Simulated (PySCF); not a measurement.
# The cost of calculations on HfSiH3OBr3

HfSiH3OBr3 has 9 atoms, and is taken here as neutral and with spin multiplicity 1. A run at the CCSD(T)/def2-SVP level (175 basis functions) needed 8.3 min in PySCF, on 2 threads of an Arm Neoverse V2.

Neighbour distances include: Hf–Br 2.49 Å, Hf–Si 3.55 Å, Hf–O 1.89 Å, Si–O 1.65 Å. Single points, computed with PySCF 2.14.0. Settings: density fitting; core potential. Hardware for each run: 2 threads of an Arm Neoverse V2.

| Method | Basis | Energy (hartree) | Correlation energy (hartree) | HOMO–LUMO gap (eV) | Dipole (D) | Wall time | Notes |
| --- | --- | --- | --- | --- | --- | --- | --- |
| PBE-D4 | def2-TZVPP (315 functions) | −8136.04354 | – | 4.82 | 1.89 | 59 s |  |
| SVWN5 | def2-TZVPP (315 functions) | −8124.96325 | – | 4.75 | 1.99 | 44 s |  |
| r²SCAN-D4 | def2-TZVPP (315 functions) | −8137.33644 | – | 5.34 | 1.93 | 1.9 min |  |
| B3LYP-D4 | def2-TZVPP (315 functions) | −8137.55422 | – | 6.38 | 1.92 | 68 s |  |
| PBE0-D4 | def2-TZVPP (315 functions) | −8136.31023 | – | 6.84 | 1.93 | 68 s |  |
| ωB97M-V | def2-TZVPP (315 functions) | −8136.85945 | – | 10.97 | 1.94 | 3.2 min |  |
| PBE-QIDH | def2-TZVPP (315 functions) | −8135.08482 | – | – | – | 74 s | 48 frozen orbitals |
| MP2 | def2-TZVPP (315 functions) | −8131.85808 | −1.15220 | – | – | 36 s | 48 frozen orbitals |
| CCSD(T) | def2-SVP (175 functions) | −8130.46528 | −0.92899 | – | – | 8.3 min | 48 frozen orbitals |

At the same numerical settings on the same kind of machine, ωB97M-V/def2-TZVPP took about 3.2 times as long as PBE-D4/def2-TZVPP, PBE-QIDH/def2-TZVPP about 1.2 times and MP2/def2-TZVPP about 0.61 times. A ratio under one can come from fewer iterations or a quieter host. No ratio to PBE-D4/def2-TZVPP is drawn for CCSD(T)/def2-SVP, since the runs differ in settings.

The CCSD(T)/def2-SVP run was launched with `python input.py`.

Times are wall-clock times, each measured once on a host shared with other jobs, which makes it rough. The results hold for the settings shown, and need not be converged.
